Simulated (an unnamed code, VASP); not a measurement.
# The cost of calculations on Te

The system is a periodic cell of composition Te. A run at the r²SCAN level (1 atom, 18×18×16 k mesh) finished in 2.9 min in the unnamed code, on 1 thread of an Intel Xeon at 2.5 GHz (Skylake/Cascade Lake).

Cell: 1 atom, edges of 3.186, 3.190 and 3.225 Å, angles of 90°, 32.78 Å³ per atom. Single points with forces, stress, bands on a path, DOS, Bader charges, populations and fields on a grid, run with the unnamed code. Settings: an 18×18×16 k mesh; no spin polarisation. Each one ran with 1 thread of an Intel Xeon at 2.5 GHz (Skylake/Cascade Lake).
- PBE (plane waves to 420 eV with PAW): 1.8 min; no gap, pressure 0.0 GPa
- r²SCAN (plane waves to 500 eV with PAW): 2.9 min; no gap, pressure −0.6 GPa

No ratio is drawn from the two times, since the runs differ in settings.

Starting cell: 1 atom, space group Pm-3m, edges of 3.269 Å, angles of 90°, 34.93 Å³ per atom. Relaxation of cell and atoms, computed with VASP 6.6.1. Settings: plane waves to 600 eV with PAW (Te); an 18×18×18 k mesh; no spin polarisation. r²SCAN result: relaxed volume 32.39 Å³/atom, no gap.

The r²SCAN (unnamed code) run was launched with `dft run input.yaml --threads 1 --pin off --max-ram 2560MiB --backend cpu --events-out ev --progress --plain --runs-dir out`.

Each time is the wall time of a single run on a shared host, where other jobs can slow it. The unnamed code was a development build of December 2026, and later builds may differ in speed. Results belong to these settings; their convergence is not shown here.
